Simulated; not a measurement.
# NiS at 2 levels of theory: results, times and hardware

The system is a crystal of composition NiS. A run at the r²SCAN level (4 atoms, 12×12×6 k mesh) finished in 56 s, on 1 thread of an Arm Neoverse N1. Every run below took under five minutes.

Cell: 4 atoms, space group P6_3mc, edges of 3.497, 3.497 and 6.075 Å, angles of 90°, 90° and 120°, 16.09 Å³ per atom. Single points with forces and stress, computed with an electronic-structure code. Settings: a 12×12×6 k mesh; no spin polarisation. Hardware for each run: 1 thread of an Arm Neoverse N1.
- PBE (plane waves to 420 eV with PAW; also bands on a path, DOS, Bader charges, populations and fields on a grid): 2.7 min; no gap, pressure 0.0 GPa, largest force 0.003 eV/Å
- r²SCAN (plane waves to 500 eV with PAW): 56 s; no gap, pressure −2.9 GPa, largest force 0.031 eV/Å

No ratio is drawn from the two times, since the runs differ in settings.

The r²SCAN run was launched with `dft run input.yaml --threads 1 --pin off --max-ram 2560MiB --backend cpu --events-out ev --progress --plain --runs-dir out`.

Times are wall-clock times, each measured once on a shared host, where other jobs can slow it. The program was a development build of December 2026, and later builds may differ in speed. The results hold for the settings shown, and need not be converged.
